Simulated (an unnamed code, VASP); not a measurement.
# AuSi64 at 5 levels of theory: results, times and hardware

The system is a supercell of composition AuSi64 with a charge of +1 per cell. A run at the HSE06 level (65 atoms, 1×1×1 shifted k mesh) needed 34 s in the unnamed code, on one NVIDIA H100 GPU and 2 threads of an AMD EPYC 7R13 (Zen 3).

Cell: 65 atoms, edges of 10.866 Å, angles of 90°, 19.74 Å³ per atom. Single points with forces, populations and analysis of states, run with the unnamed code. Settings: a 1×1×1 shifted k mesh; no spin polarisation; symmetry off. Each one ran with one NVIDIA H100 GPU and 2 threads of an AMD EPYC 7R13 (Zen 3).

| Method | Basis | Gap (eV) | Largest force (eV/Å) | Wall time |
| --- | --- | --- | --- | --- |
| LDA | PAW, 420 eV | 0.84 | 0.074 | 4.5 s |
| PBE | PAW, 420 eV | 0.94 | 0.108 | 4.3 s |
| r²SCAN | PAW, 500 eV | 1.16 | 0.067 | 7.8 s |
| HSE06 | PAW, 420 eV | 1.54 | 0.049 | 34 s |

No ratio to PBE is drawn for r²SCAN or HSE06, because of different settings or a GPU on a shared host. From PBE to HSE06 the gap goes from 0.94 to 1.54 eV.

Cell: 65 atoms, edges of 10.866 Å, angles of 90°, 19.74 Å³ per atom. Its atoms' positions may differ from those above. Single points with forces and stress, run with VASP 6.6.1. Settings: no spin polarisation.

| Method | Basis | k mesh | Largest force (eV/Å) | Hardware | Notes |
| --- | --- | --- | --- | --- | --- |
| PBEsol | PAW (Au, Si), 400 eV | 1×1×1 shifted | 0.108 | 1 MPI rank, Intel Xeon Platinum 8375C (Ice Lake) | symmetry off |
| r²SCAN | PAW (Au, Si), 440 eV | 1×1×1 shifted | 0.140 | 1 MPI rank, Intel Xeon Platinum 8259CL (Cascade Lake) | symmetry off |
| HSE06 | PAW (Au, Si), 400 eV | 1×1×1 | 0.235 | 1 × NVIDIA H100 + 1 MPI rank, AMD EPYC 7R13 (Zen 3) | PRECFOCK = Fast |

The HSE06 (unnamed code) run was launched with `dft run in.yaml --threads 2 --pin off --max-ram 19000MiB --runs-dir r --events-out ev --progress --plain --backend cuda --devices 0, --max-vram 18GiB`.

Times are wall-clock times, each measured once on a shared host, where other jobs can slow it. Other jobs may have used the GPU too. The unnamed code was a development build of December 2026, and later builds may differ in speed. Gaps lie between the cell's highest filled and lowest empty level on the k mesh. Results belong to these settings; their convergence is not shown here.
